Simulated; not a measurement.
# How long does HSE06 take for Al31As33?

The system is a supercell of composition Al31As33. A run at the HSE06 level (64 atoms, 1×1×1 shifted k mesh) needed 22 s, on one NVIDIA GB200 GPU and 8 threads of an Arm Neoverse V2. Every run below took under a minute.

Cell: 64 atoms, edges of 11.348 Å, angles of 90°, 22.83 Å³ per atom. Single point with forces, populations and analysis of states, run with an electronic-structure code. Settings: plane waves to 420 eV with PAW; a 1×1×1 shifted k mesh; no spin polarisation; symmetry off. HSE06 took 22 s on one NVIDIA GB200 GPU and 8 threads of an Arm Neoverse V2. Result: gap 1.50 eV, largest force 0.093 eV/Å.

Starting cell: 64 atoms, edges of 11.348 Å, angles of 90°, 22.83 Å³ per atom. Its atoms' positions may differ from those above. Relaxation of the atoms, computed with an electronic-structure code. Further output: populations. Settings: plane waves to 420 eV with PAW; a 1×1×1 shifted k mesh; no spin polarisation; symmetry off. PBEsol took 4.7 s on one NVIDIA GB200 GPU and 8 threads of an Arm Neoverse V2. Result: gap 1.08 eV.

The HSE06 run was launched with `dft run in.yaml --threads 8 --pin off --max-ram 118750MiB --runs-dir r --events-out ev --progress --plain --backend cuda --devices 0, --max-vram 170GiB`.

Each time is the wall time of a single run on a shared host, where other jobs can slow it. Other jobs may have used the GPU too. The times of the program are those of a development build of December 2026. Gaps lie between the cell's highest filled and lowest empty level on the k mesh. The results hold for the settings shown, and need not be converged.
